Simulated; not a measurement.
# CH7Si2: results and run times by method

CH7Si2 has 10 atoms, and is taken here with a charge of +1 and with spin multiplicity 1. A run at the CCSD(T)/def2-TZVPP level (213 basis functions) took 39 s, on 2 threads of an Arm Neoverse V2. Every run below took under a minute.

Neighbour distances: Si–Si 2.50 Å, Si–C 1.92 to 2.28 Å, Si–H 1.47 to 1.74 Å, C–H 1.09 to 1.11 Å. Single points, computed with an electronic-structure code. Settings: def2-TZVPP (213 functions). Each one ran with 2 threads of an Arm Neoverse V2.
- PBE-D4: 2.4 s; energy −620.63530 hartree
- r²SCAN-D4: 5.0 s; energy −620.90874 hartree
- B3LYP-D4: 2.8 s; energy −621.04949 hartree
- PBE0-D4: 3.0 s; energy −620.69914 hartree, HOMO–LUMO gap 5.91 eV
- ωB97M-V: 9.0 s; energy −620.91319 hartree
- CCSD(T) (11 frozen orbitals): 39 s; energy −620.00197 hartree, correlation energy −0.49199 hartree

At the same numerical settings on the same kind of machine, r²SCAN-D4 took about 2.1 times as long as PBE-D4, ωB97M-V about 3.8 times and CCSD(T) about 17 times.

The CCSD(T) run was launched with `dft run in.yaml --threads 2 --pin off --events-out ev --progress --plain --max-ram 4352MiB`.

Each time is the wall time of a single run on a shared host, where other jobs can slow it. The program was a development build of December 2026, and later builds may differ in speed. Unless noted, its times include a search for a lower state from other starts. The results hold for the settings shown, and need not be converged.
